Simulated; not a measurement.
# How long does CCSD(T) take for C5H8OSi?

C5H8OSi (SMILES C#CC1([SiH3])COC1) has 15 atoms, and is taken here as neutral and with spin multiplicity 1. A run at the CCSD(T)/def2-SVP level (142 basis functions) finished in 90 s, on 2 threads of an AMD EPYC (Zen 3).

Neighbour distances include: Si–C 1.91 Å, C–O 1.43 Å, C–C 1.21 to 1.56 Å, Si–H 1.49 Å. Single points, computed with an electronic-structure code. Hardware for each run: 2 threads of an AMD EPYC (Zen 3).
- MP2 (def2-TZVPP, 340 functions; 11 frozen orbitals): 39 s; energy −558.94551 hartree, correlation energy −1.15929 hartree
- CCSD(T) (def2-SVP, 142 functions; 11 frozen orbitals): 90 s; energy −558.41895 hartree, correlation energy −1.04047 hartree

No cost ratio is given, since the runs differ in settings.

Another geometry was used too. Neighbour distances include: Si–C 1.91 Å, C–O 1.43 Å, C–C 1.20 to 1.54 Å, Si–H 1.46 Å. Single point, run with an electronic-structure code. Settings: def2-SVP (142 functions); no search from other starts. r²SCAN-D4 took 7.2 s on 2 threads of an AMD EPYC (Zen 3). Result: energy −559.45589 hartree, HOMO–LUMO gap 5.92 eV.

The CCSD(T)/def2-SVP run was launched with `dft run input.yaml --threads 2 --pin off --max-ram 5220MiB --events-out events.jsonl --progress --plain --runs-dir runs`.

Each time is the wall time of a single run on a shared host, where other jobs can slow it. The program was a development build of December 2026, and later builds may differ in speed. Unless noted, its times include a search for a lower state from other starts. Results belong to these settings; their convergence is not shown here.
